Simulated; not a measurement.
# How long does CCSD(T) take for GeSbAsH6?

GeSbAsH6 (SMILES [GeH3][AsH][SbH2]) has 9 atoms, and is taken here as neutral and with spin multiplicity 1. A run at the CCSD(T)/def2-TZVPP level (230 basis functions) finished in 60 s, on 4 threads of an Intel Xeon 6975P-C (Granite Rapids).

Neighbour distances include: Sb–As 2.64 Å, Ge–As 2.42 Å, Sb–H 1.71 Å, As–H 1.52 Å. Single points, run with an electronic-structure code. Settings: core potential. Each one ran with 4 threads of an Intel Xeon 6975P-C (Granite Rapids).

| Method | Basis | Energy (hartree) | Correlation energy (hartree) | HOMO–LUMO gap (eV) | Dipole (D) | Wall time | Notes |
| --- | --- | --- | --- | --- | --- | --- | --- |
| LDA | def2-TZVPP (230 functions) | −4549.88209 | – | 4.24 | – | 0.90 s |  |
| revPBE-D4 | def2-TZVPP (230 functions) | −4556.47784 | – | 4.34 | – | 1.3 s |  |
| B97M-V | def2-TZVPP (230 functions) | −4555.94758 | – | 4.69 | – | 4.7 s |  |
| r²SCAN-D4 | def2-TZVPP (230 functions) | −4556.82456 | – | 4.72 | 0.43 | 2.6 s | also forces |
| HSE06-D4 | def2-TZVPP (230 functions) | −4556.22348 | – | 5.22 | – | 2.9 s |  |
| PBE0-D4 | def2-TZVPP (230 functions) | −4556.22408 | – | 5.96 | – | 2.5 s |  |
| r²SCANh-D4 | def2-TZVPP (230 functions) | −4556.79876 | – | 5.32 | – | 3.6 s |  |
| PBE-QIDH | def2-TZVPP (230 functions) | −4555.36587 | – | – | – | 4.3 s | 22 frozen orbitals |
| MP2 | def2-QZVPP (440 functions) | −4554.09819 | −1.68261 | – | – | 18 s | 22 frozen orbitals |
| RPA@PBE | def2-TZVPP (230 functions) | −4553.63487 | −1.37917 | – | – | 3.6 s | 22 frozen orbitals |
| CCSD(T) | def2-TZVPP (230 functions) | −4553.27387 | −0.94762 | – | – | 60 s | 22 frozen orbitals |

With matching settings and hardware, PBE-QIDH/def2-TZVPP took about 3.3 times as long as revPBE-D4/def2-TZVPP, RPA@PBE/def2-TZVPP about 2.8 times and CCSD(T)/def2-TZVPP about 46 times. No ratio to revPBE-D4/def2-TZVPP is drawn for r²SCAN-D4/def2-TZVPP or MP2/def2-QZVPP, since the runs differ in settings.

Each time is the wall time of a single run on a host shared with other jobs, which makes it rough. The program was a development build of December 2026, and later builds may differ in speed. Unless noted, its times include a search for a lower state from other starts. The results hold for the settings shown, and need not be converged.
